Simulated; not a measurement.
# Timings for CuAl48N48: PBEsol and HSE06

The system is a supercell of composition CuAl48N48 with a charge of −1 per cell. A run at the HSE06 level (97 atoms, 1×1×1 shifted k mesh) took 16 s, on one NVIDIA GB200 GPU and 8 threads of an Arm Neoverse V2. Every run below took under a minute.

Cell: 97 atoms, edges of 9.341, 10.787 and 9.967 Å, angles of 90°, 10.35 Å³ per atom. Single point with forces, populations and analysis of states, run with an electronic-structure code. Settings: plane waves to 420 eV with PAW; a 1×1×1 shifted k mesh; no spin polarisation; symmetry off. HSE06 took 16 s on one NVIDIA GB200 GPU and 8 threads of an Arm Neoverse V2. Result: gap 2.18 eV, largest force 0.202 eV/Å.

Starting cell: 97 atoms, edges of 9.341, 10.787 and 9.967 Å, angles of 90°, 10.35 Å³ per atom. Its atoms' positions may differ from those above. Relaxation of the atoms, computed with an electronic-structure code. Further output: populations. Settings: plane waves to 420 eV with PAW; a 1×1×1 shifted k mesh; no spin polarisation; symmetry off. PBEsol took 6.5 s on one NVIDIA GB200 GPU and 8 threads of an Arm Neoverse V2. Result: gap 1.34 eV.

The HSE06 run was launched with `dft run in.yaml --threads 8 --pin off --max-ram 118750MiB --runs-dir r --events-out ev --progress --plain --backend cuda --devices 0, --max-vram 170GiB`.

Each time is the wall time of a single run on a host shared with other jobs, which makes it rough. Other jobs may have used the GPU too. The times of the program are those of a development build of December 2026. Gaps lie between the cell's highest filled and lowest empty level on the k mesh. Results belong to these settings; their convergence is not shown here.
